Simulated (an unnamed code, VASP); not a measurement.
# The cost of calculations on Zn7S8

The system is a supercell of composition Zn7S8 with a charge of −2 per cell. A relaxation of the atoms at the r²SCAN level (15 atoms, 2×2×2 k mesh) took 71 s in the unnamed code, on 8 threads of an Intel Xeon at 2.1 GHz (Emerald Rapids).

Starting cell: 15 atoms, edges of 7.620 Å, angles of 60°, 20.86 Å³ per atom. Relaxation of the atoms, computed with the unnamed code. Further output: fields on a grid. Settings: plane waves to 500 eV with PAW; a 2×2×2 k mesh; no spin polarisation. r²SCAN took 71 s on 8 threads of an Intel Xeon at 2.1 GHz (Emerald Rapids). Result: gap 2.45 eV.

Another structure of this composition, at the start: 15 atoms, edges of 6.305, 7.688 and 7.688 Å, angles of 120°, 90° and 90°, 21.52 Å³ per atom. Relaxation of the atoms, run with VASP 6.6.1. Further output: populations. Settings: plane waves to 520 eV with PAW (S, Zn); a 2×2×2 k mesh; spin-polarised; PBE.

The r²SCAN run was launched with `dft run input.yaml --threads 8 --pin off --max-ram 20480MiB --backend cpu --events-out ev --progress --plain --runs-dir out`.

Each time is the wall time of a single run on a host shared with other jobs, which makes it rough. The unnamed code was a development build of December 2026, and later builds may differ in speed. Gaps lie between the cell's highest filled and lowest empty level on the k mesh. The results hold for the settings shown, and need not be converged.
